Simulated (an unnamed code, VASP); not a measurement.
# What PBE and HSE06 cost for CaSi23O47

The system is a supercell of composition CaSi23O47. A run at the HSE06 level (71 atoms, 1×1×1 k mesh) took 13 min in VASP, on one NVIDIA H100 GPU and 4 MPI ranks on an AMD EPYC 7R13 (Zen 3).

Cell: 71 atoms, edges of 10.042, 10.042 and 11.019 Å, angles of 90°, 90° and 120°, 13.55 Å³ per atom. Single points with forces and stress, computed with VASP 6.6.1. Settings: a 1×1×1 k mesh; no spin polarisation.

| Method | Basis | Gap (eV) | Pressure (GPa) | Largest force (eV/Å) | Wall time | Hardware | Notes |
| --- | --- | --- | --- | --- | --- | --- | --- |
| PBE | PAW (Ca_sv, O, Si), 520 eV | 3.70 | 0.1 | 0.110 | 7.2 min | 1 MPI rank, Intel Xeon | also fields on a grid |
| r²SCAN | PAW (Ca_sv, O, Si), 580 eV | 4.29 | −5.0 | 0.557 | 24 min | 1 MPI rank, Intel Xeon |  |
| HSE06 | PAW (Ca_sv, O, Si), 520 eV | 5.40 | −5.1 | 0.671 | 13 min | 1 × NVIDIA H100 + 4 MPI ranks, AMD EPYC 7R13 (Zen 3) | PRECFOCK = Fast; also fields on a grid |

No ratio to PBE is drawn for r²SCAN or HSE06, since the runs differ in hardware or settings. From PBE to HSE06 the gap goes from 3.70 to 5.40 eV. The times of r²SCAN and HSE06 include a first step with PBE, which took 7.1 min and 3.9 min. A busy host probably lengthened the run of HSE06.

The cell is the same as above. Single points with forces, computed with the unnamed code. Settings: a 1×1×1 k mesh; no spin polarisation. Each run used 8 threads of an Intel Xeon Platinum 8259CL (Cascade Lake).

| Method | Basis | Gap (eV) | Largest force (eV/Å) | Notes |
| --- | --- | --- | --- | --- |
| PBE | PAW (an earlier set), 420 eV | 3.73 | 0.022 | started from an earlier run |
| r²SCAN | PAW (an earlier set), 500 eV | 4.31 | 0.569 |  |
| HSE06 | PAW (an earlier set), 420 eV | 5.42 | 0.725 | started from an earlier run; also populations and analysis of states |

No ratio to PBE is drawn for r²SCAN or HSE06, since the runs differ in settings. The gap is 1.69 eV wider with HSE06 than with PBE.

Each step of the HSE06 (VASP) run was launched with `mpirun -np 4 vasp_gam > vasp.out`.

Each time is the wall time of a single run on a host shared with other jobs, which makes it rough. Other jobs may have used the GPU too. Gaps lie between the cell's highest filled and lowest empty level on the k mesh. The 1×1×1 mesh is coarse, and a denser one would cost more. Results belong to these settings; their convergence is not shown here.
